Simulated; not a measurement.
# The cost of calculations on GaSi2H4Cl

GaSi2H4Cl (SMILES [Cl][Ga].[SiH2][SiH2]) has 8 atoms, and is taken here as neutral and with spin multiplicity 3, which need not be its ground state. A run at the r²SCAN-D4/def2-SVP level (106 basis functions) finished in 2.0 s, on 2 threads of an Intel Xeon 6975P-C (Granite Rapids). Every run below took under ten seconds.

Neighbour distances: Ga–Cl 2.20 Å, Si–Si 2.25 Å, Si–H 1.48 to 1.50 Å. No bond of normal length joins GaCl and Si2H4, which come within 3.01 Å. Single points, run with an electronic-structure code. Settings: unrestricted. Each run used 2 threads of an Intel Xeon 6975P-C (Granite Rapids).

| Method | Basis | Energy (hartree) | Wall time | Notes |
| --- | --- | --- | --- | --- |
| r²SCAN-D4 | def2-SVP (106 functions) | −2965.73260 | 2.0 s | no search from other starts |
| HF | STO-3G (49 functions) | −2929.00388 | 5.7 s |  |

No cost ratio is given, since the runs differ in settings. ⟨S²⟩ of the unrestricted determinant reaches 3.03, against 2.00 for a pure spin state.

The r²SCAN-D4/def2-SVP run was launched with `dft run input.yaml --threads 2 --pin off --max-ram 4350MiB --events-out events.jsonl --progress --plain --runs-dir runs`.

Times are wall-clock times, each measured once on a shared host, where other jobs can slow it. The times of the program are those of a development build of December 2026. Unless noted, its times include a search for a lower state from other starts. Results belong to these settings; their convergence is not shown here.
